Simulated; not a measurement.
# The cost of calculations on AlSn2H4O

AlSn2H4O has 8 atoms, and is taken here with a charge of +1 and with spin multiplicity 1. A run at the r²SCAN-D4/def2-SVP level (104 basis functions) finished in 2.8 s, on 2 threads of an Arm Neoverse V1. Every run below took under ten seconds.

Neighbour distances: Sn–Sn 3.23 Å, Al–Sn 2.80 Å, Al–O 1.62 Å, O–H 0.95 Å. No bond of normal length joins AlSn2HO, H, H and H, which come within 2.23 Å. Single points, run with an electronic-structure code. Each run used 2 threads of an Arm Neoverse V1.

| Method | Basis | Energy (hartree) | Wall time | Notes |
| --- | --- | --- | --- | --- |
| r²SCAN-D4 | def2-SVP (104 functions) | −748.36269 | 2.8 s | no search from other starts; core potential |
| HF | STO-3G (72 functions) | −12241.45078 | 1.2 s |  |

No cost ratio is given, since the runs differ in settings.

The r²SCAN-D4/def2-SVP run was launched with `dft run input.yaml --threads 2 --pin off --max-ram 4350MiB --events-out events.jsonl --progress --plain --runs-dir runs`.

Times are wall-clock times, each measured once on a host shared with other jobs, which makes it rough. The program was a development build of December 2026, and later builds may differ in speed. Unless noted, its times include a search for a lower state from other starts. The results hold for the settings shown, and need not be converged.
